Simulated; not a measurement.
# GaSi2H2OCl at 2 levels of theory: results, times and hardware

GaSi2H2OCl has 7 atoms, and is taken here as neutral and with spin multiplicity 1. A run at the r²SCAN-D4/def2-SVP level (110 basis functions) finished in 1.4 s, on 2 threads of an Intel Xeon 6975P-C (Granite Rapids). Every run below took under ten seconds.

Neighbour distances include: Ga–Cl 2.51 Å, Ga–O 2.12 Å, Si–Cl 2.48 Å, Si–Si 2.24 Å. Single points, computed with an electronic-structure code. Each run used 2 threads of an Intel Xeon 6975P-C (Granite Rapids).
- r²SCAN-D4 (def2-SVP, 110 functions; no search from other starts): 1.4 s; energy −3039.76310 hartree, HOMO–LUMO gap 2.33 eV
- HF (STO-3G, 52 functions): 1.3 s; energy −3001.62160 hartree

No ratio is drawn from the two times, since the runs differ in settings.

The r²SCAN-D4/def2-SVP run was launched with `dft run input.yaml --threads 2 --pin off --max-ram 4350MiB --events-out events.jsonl --progress --plain --runs-dir runs`.

Times are wall-clock times, each measured once on a host shared with other jobs, which makes it rough. The times of the program are those of a development build of December 2026. Unless noted, its times include a search for a lower state from other starts. The results hold for the settings shown, and need not be converged.
